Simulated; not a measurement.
# What r²SCAN and CCSD(T) cost for C3H2FSn

C3H2FSn (SMILES [CH][C][CH][Sn][F]) has 7 atoms, and is taken here as neutral and with spin multiplicity 2. A run at the CCSD(T)/def2-SVP level (92 basis functions) finished in 22 s, on 2 threads of an Intel Xeon 6975P-C (Granite Rapids). Every run below took under a minute.

Neighbour distances: Sn–F 1.97 Å, Sn–C 2.18 Å, C–C 1.24 to 1.37 Å, C–H 1.07 to 1.10 Å. Single points, computed with an electronic-structure code. Settings: unrestricted; core potential. Each run used 2 threads of an Intel Xeon 6975P-C (Granite Rapids).

| Method | Basis | Energy (hartree) | Correlation energy (hartree) | Dipole (D) | Wall time | Notes |
| --- | --- | --- | --- | --- | --- | --- |
| PBE0 | def2-TZVPD (225 functions) | −429.44824 | – | 2.88 | 9.3 s | also forces |
| MP2 | def2-TZVPP (202 functions) | −428.56318 | −0.97265 | – | 14 s | 8 frozen orbitals |
| CCSD(T) | def2-SVP (92 functions) | −428.00570 | −0.68454 | – | 22 s | 8 frozen orbitals |

No ratio to PBE0/def2-TZVPD is drawn for MP2/def2-TZVPP or CCSD(T)/def2-SVP, since the runs differ in settings. ⟨S²⟩ of the unrestricted determinant reaches 0.97, against 0.75 for a pure spin state.

Another geometry was used too. Neighbour distances: Sn–F 2.06 Å, Sn–C 2.23 Å, C–C 1.22 to 1.36 Å, C–H 1.05 to 1.09 Å. Single point, computed with an electronic-structure code. Settings: def2-SVP (92 functions); unrestricted; no search from other starts; core potential. r²SCAN-D4 took 1.6 s on 2 threads of an Intel Xeon 6975P-C (Granite Rapids). Result: energy −429.37738 hartree.

The CCSD(T)/def2-SVP run was launched with `dft run input.yaml --threads 2 --pin off --max-ram 4350MiB --events-out events.jsonl --progress --plain --runs-dir runs`.

Times are wall-clock times, each measured once on a shared host, where other jobs can slow it. The program was a development build of December 2026, and later builds may differ in speed. Unless noted, its times include a search for a lower state from other starts. Results belong to these settings; their convergence is not shown here.
